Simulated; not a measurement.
# The cost of calculations on C10H23ClSi

C10H23ClSi has 35 atoms, and is taken here with a charge of −1 and with spin multiplicity 2. A run at the PBE0-D4/def2-SVP level (291 basis functions) took 41 s, on 4 threads of an Arm Neoverse V1. Every run below took under a minute.

Neighbour distances: Si–Cl 2.11 Å, Si–C 1.88 to 1.89 Å, C–C 1.53 to 1.54 Å, C–H 1.11 Å. Single points, computed with an electronic-structure code. Settings: def2-SVP (291 functions); unrestricted; no search from other starts. Hardware for each run: 4 threads of an Arm Neoverse V1.

| Method | Energy (hartree) | Wall time | Notes |
| --- | --- | --- | --- |
| PBE-D4 | −1143.22806 | 17 s | started from an earlier run |
| PBE0-D4 | −1143.37066 | 41 s |  |

No cost ratio is given, since the runs differ in settings. The highest filled level lies above zero in at least one run, where the extra charge is then held only by the finite basis.

The PBE0-D4 run was launched with `dft run in.yaml --threads 4 --pin off --events-out ev --progress --plain --max-ram 6963MiB`.

Times are wall-clock times, each measured once on a shared host, where other jobs can slow it. The times of the program are those of a development build of December 2026. The results hold for the settings shown, and need not be converged.
